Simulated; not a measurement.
# The cost of calculations on C5O5Ru

C5O5Ru has 11 atoms, and is taken here with a charge of +1 and with spin multiplicity 2. A run at the CCSD(T)/def2-SVP level (160 basis functions) took 2.0 min, on 8 threads of an Intel Xeon 6975P-C (Granite Rapids). Every run below took under five minutes.

Neighbour distances: Ru–C 1.96 to 1.98 Å, C–O 1.13 Å. Single points, run with an electronic-structure code. Settings: unrestricted; core potential. Each run used 8 threads of an Intel Xeon 6975P-C (Granite Rapids).

| Method | Basis | Energy (hartree) | Wall time | Notes |
| --- | --- | --- | --- | --- |
| LDA | def2-TZVPP | −657.14710 | 2.6 s | also forces |
| PBE-D4 | def2-TZVPP | −661.11486 | 4.1 s | also forces |
| B97M-V | def2-TZVPP | −661.54741 | 13 s | also forces |
| r²SCAN-D4 | def2-TZVPP | −661.43274 | 7.5 s | also forces |
| B3LYP-D4 | def2-TZVPP | −661.70069 | 9.4 s | also forces |
| PBE0-D4 | def2-TZVPP | −661.02508 | 8.1 s | also forces |
| ωB97M-V | def2-TZVPP | −661.44021 | 19 s | also forces |
| B2PLYP | def2-TZVPP | −661.19257 | 12 s |  |
| MP2 | def2-TZVPP | −660.34441 | 16 s |  |
| CCSD(T) | def2-SVP (160 functions) | −659.13613 | 2.0 min |  |

No ratio to PBE-D4/def2-TZVPP is drawn for the higher levels, because of different settings or searches for a lower state.

The CCSD(T)/def2-SVP run was launched with `dft run input.yaml --threads 8 --pin off --max-ram 18432MiB --backend cpu --events-out ev --progress --plain --runs-dir out`.

Times are wall-clock times, each measured once on a shared host, where other jobs can slow it. The program was a development build of December 2026, and later builds may differ in speed. Unless noted, its times include a search for a lower state from other starts. Results belong to these settings; their convergence is not shown here.
